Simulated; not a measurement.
# How long does r²SCAN take for K16Ta16O47?

The system is a supercell of composition K16Ta16O47. A run at the r²SCAN level (79 atoms, 1×1×1 k mesh) needed 15 s, on 8 threads of an Intel Xeon Platinum 8488C (Sapphire Rapids). Every run below took under a minute.

Cell: 79 atoms, edges of 11.379 Å, angles of 60°, 13.19 Å³ per atom. Single points with forces, run with an electronic-structure code. Settings: no spin polarisation. Each one ran with 8 threads of an Intel Xeon Platinum 8488C (Sapphire Rapids).
- PBE (plane waves to 420 eV with PAW (an earlier set); 1×1×1 shifted mesh): 12 s; gap 0.13 eV, largest force 0.315 eV/Å
- r²SCAN (plane waves to 500 eV with PAW (an earlier set); 1×1×1 mesh): 15 s; gap 0.14 eV, largest force 0.242 eV/Å

No ratio is drawn from the two times, since the runs differ in settings.

The r²SCAN run was launched with `dft run input.yaml --threads 8 --pin off --max-ram 19783MiB --backend cpu --events-out ev --progress --plain --runs-dir out`.

Each time is the wall time of a single run on a shared host, where other jobs can slow it. The program was a development build of December 2026, and later builds may differ in speed. Gaps lie between the cell's highest filled and lowest empty level on the k mesh. Results belong to these settings; their convergence is not shown here.
